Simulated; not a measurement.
The cost of calculations on CH6InNS

CH6InNS has 10 atoms, and is taken here with a charge of +1 and with spin multiplicity 2. A run at the BHLYP/def2-SVPD level (147 basis functions) finished in 4.1 s, on 4 threads of an Intel Xeon 6975P-C (Granite Rapids). Every run below took under a minute.

Neighbour distances include: In–S 2.40 Å, In–N 2.02 Å, In–C 2.14 Å, S–H 1.34 Å. Single point with forces, run with an electronic-structure code. Settings: def2-SVPD (147 functions); unrestricted; core potential. BHLYP took 4.1 s on 4 threads of an Intel Xeon 6975P-C (Granite Rapids). Result: energy −684.17095 hartree.

Another geometry was used too. Neighbour distances include: In–S 2.21 Å, In–N 1.86 Å, In–C 1.97 Å, S–H 1.24 Å. The geometry need not be a minimum. Single point with forces, computed with an electronic-structure code. Settings: def2-SVPD (147 functions); unrestricted; core potential. B97 took 10 s on 4 threads of an Intel Xeon 6975P-C (Granite Rapids). Result: energy −684.16410 hartree.

The BHLYP run was launched with:
    dft run in.yaml --threads 4 --pin off --events-out ev --progress --plain --max-ram 10444MiB

Each time is the wall time of a single run on a shared host, where other jobs can slow it. The times of the program are those of a development build of December 2026. Unless noted, its times include a search for a lower state from other starts. The results hold for the settings shown, and need not be converged.
